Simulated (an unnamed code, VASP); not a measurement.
# How long does HSE06 take for Ga14SnAs16?

The system is a supercell of composition Ga14SnAs16 with a charge of −2 per cell. A run at the HSE06 level (31 atoms, 1×1×1 shifted k mesh) took 51 min in VASP, with 1 MPI rank on an Intel Xeon Platinum 8259CL (Cascade Lake).

Cell: 31 atoms, edges of 9.812 Å, angles of 109.5°, 23.46 Å³ per atom. Single points with forces, run with the unnamed code. Settings: no spin polarisation. Hardware for each run: one NVIDIA H100 GPU and 2 threads of an AMD EPYC 7R13 (Zen 3).

| Method | Basis | k mesh | Gap (eV) | Largest force (eV/Å) |
| --- | --- | --- | --- | --- |
| LDA | PAW (an earlier set), 420 eV | 1×1×1 shifted | 1.22 | 0.241 |
| PBE | PAW (an earlier set), 420 eV | 2×2×2 shifted | 1.36 | 0.145 |
| r²SCAN | PAW (an earlier set), 500 eV | 1×1×1 shifted | 1.63 | 0.415 |

No ratio to PBE is drawn for r²SCAN, since the runs differ in settings.

Cell: 31 atoms, edges of 9.812 Å, angles of 109.5°, 23.46 Å³ per atom. Its atoms' positions may differ from those above. Single point with forces and stress, run with VASP 6.6.1. Settings: plane waves to 400 eV with PAW (As, Ga_d, Sn_d); a 1×1×1 shifted k mesh; no spin polarisation. HSE06 (PRECFOCK = Fast) took 51 min with 1 MPI rank on an Intel Xeon Platinum 8259CL (Cascade Lake). Result: largest force 0.346 eV/Å.

The time of HSE06 includes a first step with PBE, which took 5.5 min.

Each step of the HSE06 run was launched with `mpirun -np 1 vasp_std > vasp.out`.

Times are wall-clock times, each measured once on a host shared with other jobs, which makes it rough. Gaps lie between the cell's highest filled and lowest empty level on the k mesh. The 1×1×1 mesh is coarse, and a denser one would cost more. Results belong to these settings; their convergence is not shown here.
